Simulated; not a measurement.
# CHBGaP: results and run times by method

CHBGaP has 5 atoms, and is taken here as neutral and with spin multiplicity 3, which need not be its ground state. A run at the CCSD(T)/def2-TZVP level (153 basis functions) finished in 3.2 min, on 1 thread of an Intel Xeon at 2.5 GHz (Skylake/Cascade Lake).

Neighbour distances include: Ga–P 2.48 Å, Ga–C 2.46 Å, C–P 1.70 Å, B–C 1.37 Å. Single points, computed with an electronic-structure code. Settings: unrestricted. Each run used 1 thread of an Intel Xeon at 2.5 GHz (Skylake/Cascade Lake).
- r²SCAN-D4 (def2-SVP, 83 functions; no search from other starts): 7.5 s; energy −2329.20170 hartree
- HF (STO-3G, 38 functions): 49 s; energy −2300.15276 hartree

No cost ratio is given, since the runs differ in settings. ⟨S²⟩ of the unrestricted determinant reaches 2.92, against 2.00 for a pure spin state.

Another geometry was used too. Neighbour distances include: Ga–P 2.85 Å, Ga–C 2.31 Å, C–P 1.67 Å, B–C 1.38 Å. Single point, run with an electronic-structure code. Settings: def2-TZVP (153 functions); unrestricted. CCSD(T) (16 frozen orbitals) took 3.2 min on 1 thread of an Intel Xeon at 2.5 GHz (Skylake/Cascade Lake). Result: energy −2327.69912 hartree, correlation energy −0.60951 hartree.

⟨S²⟩ of the unrestricted determinant reaches 2.21, against 2.00 for a pure spin state.

The CCSD(T)/def2-TZVP run was launched with `dft run input.yaml --threads 1 --pin off --max-ram 2610MiB --events-out events.jsonl --progress --plain --runs-dir runs`.

Times are wall-clock times, each measured once on a shared host, where other jobs can slow it. The times of the program are those of a development build of December 2026. Unless noted, its times include a search for a lower state from other starts. Results belong to these settings; their convergence is not shown here.
